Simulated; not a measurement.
# How long does HSE06 take for W16Se32?

The system is a slab of composition W16Se32. A run at the HSE06 level (48 atoms, 1×1×1 k mesh) finished in 71 s, on one NVIDIA GB300 GPU and 8 threads of an Arm Neoverse V2.

Cell: 48 atoms, edges of 13.081, 13.081 and 18.000 Å, angles of 90°, 90° and 120°. Single points with forces, populations and analysis of states, computed with an electronic-structure code. Settings: a 1×1×1 k mesh; no spin polarisation. Hardware for each run: one NVIDIA GB300 GPU and 8 threads of an Arm Neoverse V2.

| Method | Basis | Gap (eV) | Largest force (eV/Å) | Wall time | Notes |
| --- | --- | --- | --- | --- | --- |
| PBEsol | PAW, 420 eV | 2.36 | 0.064 | 5.4 s | also stress |
| r²SCAN | PAW, 500 eV | 2.53 | 0.015 | 9.6 s |  |
| HSE06 | PAW, 420 eV | 2.97 | 0.181 | 71 s |  |

No ratio to PBEsol is drawn for r²SCAN or HSE06, since the runs differ in settings. The gap is 0.61 eV wider with HSE06 than with PBEsol.

Each time is the wall time of a single run on a host shared with other jobs, which makes it rough. Other jobs may have used the GPU too. The program was a development build of December 2026, and later builds may differ in speed. Gaps lie between the cell's highest filled and lowest empty level on the k mesh. The results hold for the settings shown, and need not be converged.
